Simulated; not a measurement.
# What PBE and CCSD(T) cost for C3H4Se

C3H4Se (SMILES [Se]=C1CC1) has 8 atoms, and is taken here as neutral and with spin multiplicity 3, which need not be its ground state. A run at the CCSD(T)/cc-pVDZ level (89 basis functions) took 2.3 min, on 1 thread of an Arm Neoverse V1.

Neighbour distances: C–Se 1.73 Å, C–C 1.46 to 1.53 Å, C–H 1.09 Å. Single points, computed with an electronic-structure code. Settings: cc-pVDZ (89 functions); unrestricted. Hardware for each run: 1 thread of an Arm Neoverse V1.

| Method | Energy (hartree) | Correlation energy (hartree) | Wall time | Notes |
| --- | --- | --- | --- | --- |
| PBE | −2517.60505 | – | 13 s |  |
| SVWN5 | −2513.61389 | – | 7.5 s |  |
| r²SCAN | −2518.04275 | – | 33 s |  |
| HF | −2515.63647 | – | 9.6 s |  |
| HSE06 | −2517.69552 | – | 21 s |  |
| PBE0 | −2517.69925 | – | 21 s |  |
| ωB97M-V | −2517.92368 | – | 2.7 min |  |
| PBE-QIDH | −2517.27796 | – | 31 s | 12 frozen orbitals |
| MP2 | −2516.13551 | −0.49904 | 9.9 s | 12 frozen orbitals |
| RPA@PBE | −2516.42761 | −0.83475 | 26 s | 12 frozen orbitals |
| CCSD(T) | −2516.19800 | −0.56153 | 2.3 min | 12 frozen orbitals |

No ratio to PBE is drawn for the higher levels, because of different settings or searches for a lower state. MP2 gives 89 % of the correlation energy of CCSD(T).

The CCSD(T) run was launched with `dft run run.yaml --threads 1 --pin off --max-ram 2610MiB --events-out events.jsonl --progress --plain --runs-dir runs`.

Each time is the wall time of a single run on a shared host, where other jobs can slow it. The times of the program are those of a development build of December 2026. Unless noted, its times include a search for a lower state from other starts. Results belong to these settings; their convergence is not shown here.
